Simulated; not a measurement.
# LuLaO3: results and run times by method

The system is a crystal of composition LuLaO3. A run at the HSE06 level (5 atoms, 6×6×4 k mesh) took 73 s, on one NVIDIA H100 GPU and 2 threads of an AMD EPYC 7R13 (Zen 3). Every run below took under five minutes.

Cell: 5 atoms, space group P3m1, edges of 3.763, 3.763 and 5.949 Å, angles of 90°, 90° and 120°, 14.59 Å³ per atom. Single points with forces, stress and bands on a path, run with an electronic-structure code. Settings: no spin polarisation.
- PBE (plane waves to 420 eV with PAW; 12×12×4 mesh): 11 s on 2 threads of an AMD EPYC 7R13 (Zen 3); gap 4.10 eV, pressure 2.6 GPa, largest force 0.127 eV/Å
- r²SCAN (plane waves to 500 eV with PAW; 12×12×4 mesh): 17 s on 2 threads of an AMD EPYC 7R13 (Zen 3); gap 4.52 eV, pressure 0.0 GPa, largest force 0.001 eV/Å
- HSE06 (plane waves to 420 eV with PAW; 6×6×4 mesh): 73 s on one NVIDIA H100 GPU and 2 threads of an AMD EPYC 7R13 (Zen 3); gap 5.65 eV, pressure 0.0 GPa, largest force 0.199 eV/Å
- PBE0 (plane waves to 420 eV with PAW; 6×6×4 mesh; also fields on a grid): 97 s on one NVIDIA H100 GPU and 2 threads of an AMD EPYC 7R13 (Zen 3); gap 6.40 eV, pressure 0.0 GPa, largest force 0.197 eV/Å

No ratio to PBE is drawn for r²SCAN, HSE06 or PBE0, since the runs differ in hardware or settings.

Starting cell: 5 atoms, space group P3m1, edges of 3.781, 3.781 and 6.019 Å, angles of 90°, 90° and 120°, 14.90 Å³ per atom. Relaxations of cell and atoms, run with an electronic-structure code. Settings: a 12×12×4 k mesh; no spin polarisation. Hardware for each run: 4 threads of an Arm Neoverse V1.
- PBEsol (plane waves to 420 eV with PAW): 59 s; relaxed volume 14.27 Å³/atom, gap 4.03 eV
- r²SCAN (plane waves to 500 eV with PAW): 78 s; relaxed volume 14.59 Å³/atom, gap 4.52 eV

No ratio is drawn from the two times, since the runs differ in settings.

The r²SCAN (relaxation) run was launched with `dft run input.yaml --threads 4 --pin off --max-ram 6451MiB --backend cpu --events-out ev --progress --plain --runs-dir out`.

Times are wall-clock times, each measured once on a host shared with other jobs, which makes it rough. Other jobs may have used the GPU too. The times of the program are those of a development build of December 2026. Gaps are read on the k mesh, which can miss the band edges. Results belong to these settings; their convergence is not shown here.
